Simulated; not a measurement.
# What PBE and CCSD(T) cost for Li3H6

Li3H6 has 9 atoms, and is taken here with a charge of −1 and with spin multiplicity 1. A run at the CCSD(T)/def2-TZVPPD level (168 basis functions) needed 7.5 s, on 4 threads of an Arm Neoverse V2, building on an earlier run. Every run below took under ten seconds.

Neighbour distances: Li–Li 2.38 to 2.42 Å, Li–H 1.82 to 1.97 Å, H–H 0.77 Å. Single points, run with an electronic-structure code. Hardware for each run: 4 threads of an Arm Neoverse V2.

| Method | Basis | Energy (hartree) | Correlation energy (hartree) | HOMO–LUMO gap (eV) | Wall time | Notes |
| --- | --- | --- | --- | --- | --- | --- |
| PBE-D4 | def2-TZVPD (105 functions) | −26.06488 | – | 2.84 | 0.50 s | no search from other starts; started from an earlier run |
| revPBE-D4 | def2-TZVPD (105 functions) | −26.16811 | – | 2.74 | 0.55 s | no search from other starts; started from an earlier run |
| B97M-V | def2-TZVPD (105 functions) | −26.25979 | – | 3.17 | 2.3 s | no search from other starts; started from an earlier run |
| r²SCAN-D4 | def2-TZVPD (105 functions) | −26.12670 | – | 3.44 | 0.95 s | no search from other starts; started from an earlier run |
| HF | 6-31G (39 functions) | −25.75469 | – | 8.72 | 0.10 s | no search from other starts |
| B3LYP-D4 | 6-31G (39 functions) | −26.17785 | – | 4.53 | 0.35 s | no search from other starts |
| HSE06-D4 | def2-TZVPD (105 functions) | −26.07752 | – | 3.55 | 0.60 s | no search from other starts; started from an earlier run |
| PBE0-D4 | def2-TZVPD (105 functions) | −26.08327 | – | 4.14 | 0.70 s | started from an earlier run |
| MP2 | def2-TZVPD (105 functions) | −26.01489 | −0.22627 | – | 0.25 s | no frozen orbitals; no search from other starts; started from an earlier run |
| RPA@PBE | def2-TZVPD (105 functions) | −26.28801 | −0.51639 | – | 0.95 s | no frozen orbitals; no search from other starts; started from an earlier run |
| CCSD(T) | def2-TZVPPD (168 functions) | −26.09682 | −0.30419 | – | 7.5 s | no frozen orbitals; no search from other starts; started from an earlier run |

No ratio to PBE-D4/def2-TZVPD is drawn for the higher levels, because of different settings or a start from an earlier run.

The CCSD(T)/def2-TZVPPD run was launched with `dft run in.yaml --threads 4 --pin off --events-out ev --progress --plain --max-ram 3916MiB`.

Each time is the wall time of a single run on a host shared with other jobs, which makes it rough. The times of the program are those of a development build of December 2026. Unless noted, its times include a search for a lower state from other starts. The results hold for the settings shown, and need not be converged.
